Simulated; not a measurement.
# Si3H3Cl at 2 levels of theory: results, times and hardware

Si3H3Cl (SMILES [SiH][Si](=[SiH2])Cl) has 7 atoms, and is taken here as neutral and with spin multiplicity 1. A run at the r²SCAN-D4/def2-SVP level (87 basis functions) needed 6.0 s, on 1 thread of an Intel Xeon at 2.5 GHz (Skylake/Cascade Lake). Every run below took under ten seconds.

Neighbour distances: Si–Cl 2.18 Å, Si–Si 2.22 to 2.23 Å, Si–H 1.48 to 1.51 Å. Single points, computed with an electronic-structure code. Each one ran with 1 thread of an Intel Xeon at 2.5 GHz (Skylake/Cascade Lake).

| Method | Basis | Energy (hartree) | Wall time | Notes |
| --- | --- | --- | --- | --- |
| r²SCAN-D4 | def2-SVP (87 functions) | −1329.87900 | 6.0 s | no search from other starts |
| HF | STO-3G (39 functions) | −1313.00480 | 1.7 s |  |

No cost ratio is given, since the runs differ in settings.

The r²SCAN-D4/def2-SVP run was launched with `dft run input.yaml --threads 1 --pin off --max-ram 2610MiB --events-out events.jsonl --progress --plain --runs-dir runs`.

Each time is the wall time of a single run on a host shared with other jobs, which makes it rough. The times of the program are those of a development build of December 2026. Unless noted, its times include a search for a lower state from other starts. The results hold for the settings shown, and need not be converged.
